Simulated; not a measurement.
# What HF and r²SCAN cost for C5H9BSSi

C5H9BSSi (SMILES BC1=C[SiH2]C(SC)=C1) has 17 atoms, and is taken here as neutral and with spin multiplicity 1. A run at the r²SCAN-D4/def2-SVP level (165 basis functions) finished in 0.94 s, on 4 threads of an AMD EPYC 9R45 (Zen 5). Every run below took under ten seconds.

Neighbour distances include: C–S 1.74 to 1.82 Å, Si–C 1.87 to 1.90 Å, C–C 1.35 to 1.46 Å, B–C 1.55 Å. Single points, computed with an electronic-structure code. Each run used 4 threads of an AMD EPYC 9R45 (Zen 5).

| Method | Basis | Energy (hartree) | Wall time | Notes |
| --- | --- | --- | --- | --- |
| r²SCAN-D4 | def2-SVP (165 functions) | −907.85284 | 0.94 s | no search from other starts |
| HF | STO-3G (57 functions) | −895.37593 | 0.14 s |  |

No ratio is drawn from the two times, since the runs differ in settings.

The r²SCAN-D4/def2-SVP run was launched with `dft run input.yaml --threads 4 --pin off --max-ram 7830MiB --events-out events.jsonl --progress --plain --runs-dir runs`.

Times are wall-clock times, each measured once on a host shared with other jobs, which makes it rough. The program was a development build of December 2026, and later builds may differ in speed. Unless noted, its times include a search for a lower state from other starts. Results belong to these settings; their convergence is not shown here.
